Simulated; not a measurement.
# B4Si3: results and run times by method

The system is a crystal of composition B4Si3. A run at the r²SCAN level (7 atoms, 10×10×6 k mesh) finished in 30 s, on 1 thread of an Intel Xeon Platinum 8488C (Sapphire Rapids). Every run below took under five minutes.

Cell: 7 atoms, space group C2/m, edges of 4.590, 4.590 and 5.587 Å, angles of 102°, 102° and 40.8°, 10.71 Å³ per atom. Single points with forces and stress, computed with an electronic-structure code. Settings: a 10×10×6 k mesh; no spin polarisation. Each one ran with 1 thread of an Intel Xeon Platinum 8488C (Sapphire Rapids).
- PBE (plane waves to 420 eV with PAW; also bands on a path, DOS, Bader charges, populations and fields on a grid): 2.7 min; no gap, pressure 0.0 GPa, largest force 0.001 eV/Å
- r²SCAN (plane waves to 500 eV with PAW): 30 s; no gap, pressure −1.1 GPa, largest force 0.207 eV/Å

No cost ratio is given, since the runs differ in settings.

The r²SCAN run was launched with `dft run input.yaml --threads 1 --pin off --max-ram 2560MiB --backend cpu --events-out ev --progress --plain --runs-dir out`.

Each time is the wall time of a single run on a shared host, where other jobs can slow it. The program was a development build of December 2026, and later builds may differ in speed. The results hold for the settings shown, and need not be converged.
